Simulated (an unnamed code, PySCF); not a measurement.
What PBE and CCSD(T) cost for C2H7BO

C2H7BO has 11 atoms, and is taken here as neutral and with spin multiplicity 1. A run at the CCSD(T)/def2-TZVPP level (222 basis functions) needed 2.6 min in the unnamed code, on 4 threads of an Arm Neoverse V2, building on an earlier run.

Neighbour distances: B–O 1.36 Å, B–C 1.57 to 1.58 Å, O–H 0.96 Å, C–H 1.10 Å. Single points, computed with the unnamed code. Settings: no search from other starts. Hardware for each run: 4 threads of an Arm Neoverse V2.

Method        Basis                       Energy (hartree)  Correlation energy (hartree)  HOMO–LUMO gap (eV)  Wall time  Notes
PBE-D4        def2-TZVP (166 functions)   −180.40394        –                             6.61                0.80 s     started from an earlier run
revPBE-D4     def2-TZVP (166 functions)   −180.60127        –                             6.66                0.80 s     started from an earlier run
B97M-V        def2-TZVP (166 functions)   −180.63136        –                             7.42                3.5 s      started from an earlier run
r²SCAN-D4     def2-TZVP (166 functions)   −180.53524        –                             7.32                1.6 s      started from an earlier run
HF            6-31G (50 functions)        −179.35572        –                             16.73               0.15 s
CAM-B3LYP-D4  def2-TZVP (166 functions)   −180.55763        –                             11.21               1.1 s      started from an earlier run
HSE06-D4      def2-TZVP (166 functions)   −180.41664        –                             8.29                1.1 s      started from an earlier run
r²SCAN0-D4    def2-TZVP (166 functions)   −180.51820        –                             9.55                1.6 s      started from an earlier run
MP2           def2-TZVP (166 functions)   −180.18218        −0.68035                      –                   0.80 s     4 frozen orbitals; started from an earlier run
RPA@PBE       def2-TZVP (166 functions)   −180.58700        −1.12301                      –                   1.8 s      4 frozen orbitals; started from an earlier run
CCSD(T)       def2-TZVPP (222 functions)  −180.26918        −0.76388                      –                   2.6 min    4 frozen orbitals; started from an earlier run

No ratio to PBE-D4/def2-TZVP is drawn for the higher levels, because of different settings or a start from an earlier run.

Another geometry was used too. Neighbour distances: B–O 1.36 Å, B–C 1.57 to 1.58 Å, O–H 0.96 Å, C–H 1.09 to 1.10 Å. Single points, run with PySCF 2.14.0. Settings: def2-TZVPP (222 functions); density fitting. Hardware for each run: 2 threads of an Intel Xeon Platinum 8259CL (Cascade Lake).

Method     Energy (hartree)  Correlation energy (hartree)  HOMO–LUMO gap (eV)  Dipole (D)  Notes
PBE-D4     −180.40746        –                             6.63                1.34
r²SCAN-D4  −180.53955        –                             7.35                1.38
B3LYP-D4   −180.66830        –                             8.55                1.40
B2PLYP     −180.49092        –                             –                   –           4 frozen orbitals
MP2        −180.20497        −0.69892                      –                   –           4 frozen orbitals
CCSD(T)    −180.26989        −0.76384                      –                   –           4 frozen orbitals

MP2 gives 92 % of the correlation energy of CCSD(T).

Neighbour distances at the start: B–O 1.41 Å, B–C 1.60 Å, O–H 1.01 Å, C–H 1.11 Å. Geometry optimisations, run with the unnamed code.

Method     Basis                    Energy (hartree)  Dipole (D)  Wall time  Hardware
PBE        6-31G (50 functions)     −180.27587        1.66        53 s       1 thread, Arm Neoverse V2
r²SCAN-D4  def2-SVP (91 functions)  −180.32804        1.45        52 s       2 threads, Arm Neoverse V1
PBE0       def2-SVP (91 functions)  −180.22151        1.46        57 s       2 threads, Intel Xeon Platinum 8175M (Skylake)

No ratio to PBE/6-31G is drawn for r²SCAN-D4/def2-SVP or PBE0/def2-SVP, since the runs differ in hardware and settings.

Neighbour distances: B–O 1.36 Å, B–C 1.57 to 1.58 Å, O–H 0.96 Å, C–H 1.09 to 1.10 Å. The geometry need not be a minimum. Single points, run with the unnamed code. Settings: def2-TZVPP (222 functions).

Method   Energy (hartree)  Correlation energy (hartree)  Wall time  Hardware                                            Notes
PBE-D4   −180.40737        –                             0.90 s     4 threads, AMD EPYC 7R13 (Zen 3)
CCSD(T)  −180.26942        −0.76333                      2.1 s      1 × NVIDIA H100 + 4 threads, AMD EPYC 7R13 (Zen 3)  4 frozen orbitals

No cost ratio is given, since the runs differ in hardware.

The CCSD(T)/def2-TZVPP (unnamed code, CPU) run was launched with:
    dft run in.yaml --threads 4 --pin off --events-out ev --progress --plain --max-ram 3916MiB

Each time is the wall time of a single run on a host shared with other jobs, which makes it rough. Other jobs may have used the GPU too. The times of the unnamed code are those of a development build of December 2026. Unless noted, its times include a search for a lower state from other starts. The results hold for the settings shown, and need not be converged.
